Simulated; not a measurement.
C12H21Cl5 at 3 levels of theory: results, times and hardware

C12H21Cl5 has 38 atoms, and is taken here with a charge of +1 and with spin multiplicity 2. A run at the HSE06-D4/def2-TZVP level (683 basis functions) took 20 s, on one NVIDIA H100 GPU and 2 threads of an AMD EPYC 7R13 (Zen 3), building on an earlier run. Every run below took under a minute.

Neighbour distances: C–Cl 1.82 to 1.83 Å, C–C 1.52 to 1.53 Å, C–H 1.10 to 1.11 Å. Single points, run with an electronic-structure code. Settings: def2-TZVP (683 functions); unrestricted; no search from other starts; density fitting. Each run used one NVIDIA H100 GPU and 2 threads of an AMD EPYC 7R13 (Zen 3).

Method    Energy (hartree)  Wall time  Notes
PBE-D4    −2769.33215       12 s       started from an earlier run
HSE06-D4  −2769.49442       20 s       started from an earlier run
PBE0-D4   −2769.56064       20 s

No ratio to PBE-D4 is drawn for HSE06-D4 or PBE0-D4, because of different settings or a start from an earlier run.

The HSE06-D4 run was launched with:
    dft run in.yaml --threads 2 --pin off --events-out ev --progress --plain --max-ram 22528MiB --backend cuda --devices 0, --max-vram 18GiB

Each time is the wall time of a single run on a shared host, where other jobs can slow it. Other jobs may have used the GPU too. The times of the program are those of a development build of December 2026. The results hold for the settings shown, and need not be converged.
